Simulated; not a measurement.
# CH2Zr at 12 levels of theory: results, times and hardware

CH2Zr has 4 atoms, and is taken here as neutral and with spin multiplicity 7, which need not be its ground state. A run at the CCSDT(Q)/def2-SVP level (55 basis functions) finished in 2.0 min, on 1 thread of an Arm Neoverse V1. Every run below took under five minutes.

Neighbour distances: Zr–C 2.19 Å, C–H 1.10 Å. Single points, computed with an electronic-structure code. Settings: def2-SVP (55 functions); core potential. Each one ran with 1 thread of an Arm Neoverse V1.

| Method | Energy (hartree) | Correlation energy (hartree) | Wall time | Notes |
| --- | --- | --- | --- | --- |
| PBE | −85.91134 | – | 23 s | unrestricted |
| revPBE | −85.99356 | – | 21 s | unrestricted |
| r²SCAN | −85.96795 | – | 37 s | unrestricted |
| HF | −85.26322 | – | 3.5 s | unrestricted |
| B3LYP | −85.96996 | – | 8.0 s | unrestricted |
| PBE0 | −85.90189 | – | 8.0 s | unrestricted |
| ωB97M-V | −85.83515 | – | 49 s | unrestricted |
| B2PLYP | −85.73711 | – | 14 s | 5 frozen orbitals; unrestricted |
| RPA@PBE | −85.53795 | −0.29489 | 20 s | 5 frozen orbitals; unrestricted |
| SC-NEVPT2(10,11) | −85.38288 | – | 19 s | frozen core; restricted open-shell |
| CCSD(T) | −85.41846 | −0.15524 | 39 s | 5 frozen orbitals; unrestricted |
| CCSDT(Q) | −85.41939 | −0.15617 | 2.0 min | 5 frozen orbitals; unrestricted |

No ratio to PBE is drawn for the higher levels, because of different settings or searches for a lower state. CCSDT(Q) lies 0.93 millihartree below CCSD(T).

The CCSDT(Q) run was launched with `dft run in.yaml --threads 1 --pin off --events-out ev --progress --plain --max-ram 2393MiB`.

Each time is the wall time of a single run on a host shared with other jobs, which makes it rough. The times of the program are those of a development build of December 2026. Unless noted, its times include a search for a lower state from other starts. The results hold for the settings shown, and need not be converged.
